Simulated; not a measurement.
Timings for C3H9FMoO3S: BLYP, CCSD(T) and more

C3H9FMoO3S (SMILES C[O][Mo]([F])(=[S])([O]C)[O]C) has 18 atoms, and is taken here as neutral and with spin multiplicity 1. A run at the CCSD(T)/def2-TZVPP level (441 basis functions) needed 43 s, on one NVIDIA H100 GPU and 4 threads of an AMD EPYC 7R13 (Zen 3). Every run below took under a minute.

Neighbour distances include: Mo–S 2.10 Å, Mo–F 1.91 Å, Mo–O 1.84 to 1.87 Å, C–O 1.39 to 1.40 Å. Single points, run with an electronic-structure code. Settings: core potential. Each one ran with one NVIDIA H100 GPU and 4 threads of an AMD EPYC 7R13 (Zen 3).

Method      Basis                       Energy (hartree)  Correlation energy (hartree)  HOMO–LUMO gap (eV)  Dipole (D)  Wall time  Notes
BLYP-D4     def2-TZVPP (441 functions)  −911.95855        –                             2.58                –           2.5 s
revPBE-D4   def2-TZVPP (441 functions)  −911.92859        –                             2.61                –           2.6 s
B97M-V      def2-TZVPP (441 functions)  −911.83636        –                             2.94                –           3.5 s
r²SCAN-D4   def2-TZVPP (441 functions)  −911.83714        –                             2.87                2.17        3.1 s      also forces
HSE06-D4    def2-TZVPP (441 functions)  −911.36262        –                             3.74                –           2.3 s
PBE0-D4     def2-TZVPP (441 functions)  −911.39204        –                             4.51                –           2.4 s
r²SCAN0-D4  def2-TZVPP (441 functions)  −911.68119        –                             4.71                –           2.4 s
B2PLYP      def2-TZVPP (441 functions)  −911.51042        –                             –                   –           3.3 s      12 frozen orbitals
MP2         def2-QZVPP (820 functions)  −910.70679        −2.47779                      –                   –           6.5 s      12 frozen orbitals
RPA@PBE     def2-TZVPP (441 functions)  −911.50000        −3.45963                      –                   –           7.0 s      12 frozen orbitals
CCSD(T)     def2-TZVPP (441 functions)  −910.57605        −2.38484                      –                   –           43 s       12 frozen orbitals

No ratio to BLYP-D4/def2-TZVPP is drawn for the higher levels, because of different settings or a GPU on a shared host.

The CCSD(T)/def2-TZVPP run was launched with:
    dft run in.yaml --threads 4 --pin off --events-out ev --progress --plain --max-ram 41984MiB --backend cuda --devices 0, --max-vram 37GiB

Times are wall-clock times, each measured once on a host shared with other jobs, which makes it rough. Other jobs may have used the GPU too. The program was a development build of December 2026, and later builds may differ in speed. Unless noted, its times include a search for a lower state from other starts. Results belong to these settings; their convergence is not shown here.
